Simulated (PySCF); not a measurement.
# SnHSI3 at 9 levels of theory: results, times and hardware

SnHSI3 has 6 atoms, and is taken here as neutral and with spin multiplicity 1. A run at the CCSD(T)/def2-SVP level (127 basis functions) needed 1.7 min in PySCF, on 2 threads of an AMD EPYC 9R45 (Zen 5). Every run below took under five minutes.

Neighbour distances: Sn–I 2.66 to 2.67 Å, Sn–S 2.38 Å, S–H 1.35 Å. Single points, computed with PySCF 2.14.0. Settings: density fitting; core potential. Hardware for each run: 2 threads of an AMD EPYC 9R45 (Zen 5).

| Method | Basis | Energy (hartree) | Correlation energy (hartree) | HOMO–LUMO gap (eV) | Dipole (D) | Wall time | Notes |
| --- | --- | --- | --- | --- | --- | --- | --- |
| PBE-D4 | def2-TZVPP (256 functions) | −1506.21569 | – | 2.61 | 0.69 | 19 s |  |
| SVWN5 | def2-TZVPP (256 functions) | −1503.50499 | – | 2.48 | 0.75 | 15 s |  |
| r²SCAN-D4 | def2-TZVPP (256 functions) | −1506.82114 | – | 3.00 | 0.74 | 26 s |  |
| B3LYP-D4 | def2-TZVPP (256 functions) | −1506.80304 | – | 4.00 | 0.70 | 11 s |  |
| PBE0-D4 | def2-TZVPP (256 functions) | −1506.33415 | – | 4.49 | 0.72 | 11 s |  |
| ωB97M-V | def2-TZVPP (256 functions) | −1506.29257 | – | 8.39 | 0.72 | 59 s |  |
| PBE-QIDH | def2-TZVPP (256 functions) | −1505.58463 | – | – | – | 14 s | 21 frozen orbitals |
| MP2 | def2-TZVPP (256 functions) | −1503.61934 | −1.97442 | – | – | 6.6 s | 21 frozen orbitals |
| CCSD(T) | def2-SVP (127 functions) | −1502.10554 | −0.63949 | – | – | 1.7 min | 21 frozen orbitals |

At the same numerical settings on the same kind of machine, ωB97M-V/def2-TZVPP took about 3.2 times as long as PBE-D4/def2-TZVPP, PBE-QIDH/def2-TZVPP about 0.73 times and MP2/def2-TZVPP about 0.36 times. A ratio under one can come from fewer iterations or a quieter host. No ratio to PBE-D4/def2-TZVPP is drawn for CCSD(T)/def2-SVP, since the runs differ in settings.

The CCSD(T)/def2-SVP run was launched with `python input.py`.

Each time is the wall time of a single run on a host shared with other jobs, which makes it rough. Results belong to these settings; their convergence is not shown here.
